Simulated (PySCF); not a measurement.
# What r²SCAN and HSE06 cost for C3H6SSe

C3H6SSe (SMILES [SeH]C1CSC1) has 11 atoms, and is taken here as neutral and with spin multiplicity 1. A run at the HSE06/cc-pVDZ level (117 basis functions) took 10 s in PySCF, on 1 thread of an Arm Neoverse V2. Every run below took under a minute.

Neighbour distances include: C–Se 1.95 Å, C–S 1.82 to 1.83 Å, C–C 1.53 Å, Se–H 1.45 Å. Single point, computed with PySCF 2.14.0 (with in-house routines). Settings: cc-pVDZ (117 functions); density fitting. HSE06 took 10 s on 1 thread of an Arm Neoverse V2. Result: energy −2917.07086 hartree, HOMO–LUMO gap 5.64 eV, dipole 1.68 D.

Another geometry was used too. Neighbour distances include: C–Se 1.99 Å, C–S 1.83 Å, C–C 1.52 Å, Se–H 1.45 Å. Single point, run with PySCF 2.14.0 (with in-house routines). Settings: def2-TZVP (214 functions); density fitting; continuum solvent, cyclohexane. r²SCAN took 16 s on 1 thread of an Arm Neoverse V2. Result: energy −2917.59094 hartree, HOMO–LUMO gap 4.60 eV, dipole 1.31 D.

Times are wall-clock times, each measured once on a host shared with other jobs, which makes it rough. Results belong to these settings; their convergence is not shown here.
